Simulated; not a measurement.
# How long does CCSD(T) take for CH3Zn?

CH3Zn has 5 atoms, and is taken here with a charge of −1 and with spin multiplicity 1. A run at the CCSD(T)/def2-TZVPPD level (155 basis functions) took 20 s, on 2 threads of an Arm Neoverse V2. Every run below took under a minute.

Neighbour distances: Zn–C 1.84 Å, Zn–H 1.57 Å, C–H 1.09 Å. Single points, run with an electronic-structure code. Settings: def2-TZVPPD (155 functions). Each one ran with 2 threads of an Arm Neoverse V2.

| Method | Energy (hartree) | Correlation energy (hartree) | HOMO–LUMO gap (eV) | Wall time | Notes |
| --- | --- | --- | --- | --- | --- |
| PBE-D4 | −1818.94358 | – | – | 2.0 s |  |
| r²SCAN-D4 | −1819.22300 | – | – | 3.0 s |  |
| B3LYP-D4 | −1819.32686 | – | – | 2.3 s |  |
| PBE0-D4 | −1818.95945 | – | 2.52 | 1.9 s |  |
| ωB97M-V | −1819.13249 | – | – | 6.5 s |  |
| CCSD(T) | −1818.04744 | −0.72061 | – | 20 s | 10 frozen orbitals |

At the same numerical settings on the same kind of machine, r²SCAN-D4 took about 1.5 times as long as PBE-D4, ωB97M-V about 3.3 times and CCSD(T) about 10 times. The highest filled level lies above zero in at least one run, where the extra charge is then held only by the finite basis.

The CCSD(T) run was launched with `dft run in.yaml --threads 2 --pin off --events-out ev --progress --plain --max-ram 4352MiB`.

Times are wall-clock times, each measured once on a host shared with other jobs, which makes it rough. The times of the program are those of a development build of December 2026. Unless noted, its times include a search for a lower state from other starts. The results hold for the settings shown, and need not be converged.
